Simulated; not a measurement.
# How long does CCSD(T) take for CH7AlOSi?

CH7AlOSi (SMILES CO[SiH2][AlH2]) has 11 atoms, and is taken here as neutral and with spin multiplicity 1. A run at the CCSD(T)/def2-TZVPP level (244 basis functions) needed 9.1 min, on 2 threads of an Arm Neoverse V1. Every run below took under ten minutes.

Neighbour distances include: Al–Si 2.46 Å, Si–O 1.65 Å, C–O 1.41 Å, Si–H 1.50 Å. Single points, computed with an electronic-structure code. Each run used 2 threads of an Arm Neoverse V1.

| Method | Basis | Energy (hartree) | Correlation energy (hartree) | HOMO–LUMO gap (eV) | Dipole (D) | Wall time | Notes |
| --- | --- | --- | --- | --- | --- | --- | --- |
| LDA | def2-TZVPP (244 functions) | −646.35016 | – | 3.39 | – | 1.9 s |  |
| revPBE-D4 | def2-TZVPP (244 functions) | −649.39219 | – | 3.60 | – | 3.3 s |  |
| B97M-V | def2-TZVPP (244 functions) | −649.37530 | – | 3.89 | – | 17 s |  |
| r²SCAN-D4 | def2-TZVPP (244 functions) | −649.40528 | – | 4.05 | 0.85 | 8.5 s | also forces |
| CAM-B3LYP-D4 | def2-TZVPP (244 functions) | −649.49545 | – | 7.64 | – | 6.0 s |  |
| HSE06-D4 | def2-TZVPP (244 functions) | −649.13896 | – | 4.64 | – | 5.5 s |  |
| PBE0-D4 | def2-TZVPP (244 functions) | −649.15851 | – | 5.40 | – | 4.8 s |  |
| B2PLYP | def2-TZVPP (244 functions) | −649.19598 | – | – | – | 8.5 s | 12 frozen orbitals |
| MP2 | def2-QZVPP (464 functions) | −648.41476 | −0.66141 | – | – | 36 s | 12 frozen orbitals |
| RPA@PBE | def2-TZVPP (244 functions) | −648.76660 | −1.09082 | – | – | 11 s | 12 frozen orbitals |
| CCSD(T) | def2-TZVPP (244 functions) | −648.42174 | −0.69042 | – | – | 9.1 min | 12 frozen orbitals |

With matching settings and hardware, B2PLYP/def2-TZVPP took about 4.4 times as long as LDA/def2-TZVPP, RPA@PBE/def2-TZVPP about 5.4 times and CCSD(T)/def2-TZVPP about 280 times. No ratio to LDA/def2-TZVPP is drawn for r²SCAN-D4/def2-TZVPP or MP2/def2-QZVPP, since the runs differ in settings.

The CCSD(T)/def2-TZVPP run was launched with `dft run in.yaml --threads 2 --pin off --events-out ev --progress --plain --max-ram 4352MiB`.

Times are wall-clock times, each measured once on a host shared with other jobs, which makes it rough. The program was a development build of December 2026, and later builds may differ in speed. Unless noted, its times include a search for a lower state from other starts. Results belong to these settings; their convergence is not shown here.
